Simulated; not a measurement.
The cost of calculations on LiZn63S64

The system is a supercell of composition LiZn63S64 with a charge of −1 per cell. A run at the HSE06 level (128 atoms, 1×1×1 shifted k mesh) took 1.9 min, on one NVIDIA H100 GPU and 4 threads of an AMD EPYC 7R13 (Zen 3), building on an earlier run.

Cell: 128 atoms, edges of 15.397 Å, angles of 60°, 20.16 Å³ per atom. Single points with forces, run with an electronic-structure code. Settings: no spin polarisation. Hardware for each run: one NVIDIA H100 GPU and 4 threads of an AMD EPYC 7R13 (Zen 3).

Method  Basis                         k mesh         Gap (eV)  Largest force (eV/Å)  Wall time  Notes
PBE     PAW (an earlier set), 420 eV  2×2×2 shifted  2.34      0.021                 41 s       started from an earlier run; also populations and analysis of states
r²SCAN  PAW (an earlier set), 500 eV  1×1×1 shifted  2.86      0.144                 11 s
HSE06   PAW (an earlier set), 420 eV  1×1×1 shifted  3.54      0.059                 1.9 min    started from an earlier run; also populations and analysis of states

No ratio to PBE is drawn for r²SCAN or HSE06, since the runs differ in settings.

Times are wall-clock times, each measured once on a host shared with other jobs, which makes it rough. Other jobs may have used the GPU too. The program was a development build of December 2026, and later builds may differ in speed. Gaps lie between the cell's highest filled and lowest empty level on the k mesh. Results belong to these settings; their convergence is not shown here.
